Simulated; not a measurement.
# What PBEsol and HSE06 cost for GaSi63

The system is a supercell of composition GaSi63 with a charge of +1 per cell. A run at the HSE06 level (64 atoms, 1×1×1 shifted k mesh) needed 3.8 min, on 7 threads of an Arm Neoverse V2. Every run below took under five minutes.

Cell: 64 atoms, edges of 10.866 Å, angles of 90°, 20.04 Å³ per atom. Single point with forces, populations and analysis of states, run with an electronic-structure code. Settings: plane waves to 420 eV with PAW; a 1×1×1 shifted k mesh; no spin polarisation; symmetry off. HSE06 took 3.8 min on 7 threads of an Arm Neoverse V2. Result: largest force 0.272 eV/Å.

At one k point in this cell, the results of HSE06 may be off.

Starting cell: 64 atoms, edges of 10.866 Å, angles of 90°, 20.04 Å³ per atom. Its atoms' positions may differ from those above. Relaxation of the atoms, computed with an electronic-structure code. Further output: populations. Settings: plane waves to 420 eV with PAW; a 1×1×1 shifted k mesh; no spin polarisation; symmetry off. PBEsol took 31 s on 7 threads of an Arm Neoverse V2. Result: gap 0.09 eV.

The HSE06 run was launched with `dft run in.yaml --threads 7 --pin off --max-ram 13300MiB --runs-dir r --events-out ev --progress --plain`.

Each time is the wall time of a single run on a shared host, where other jobs can slow it. The times of the program are those of a development build of December 2026. Gaps lie between the cell's highest filled and lowest empty level on the k mesh. Results belong to these settings; their convergence is not shown here.
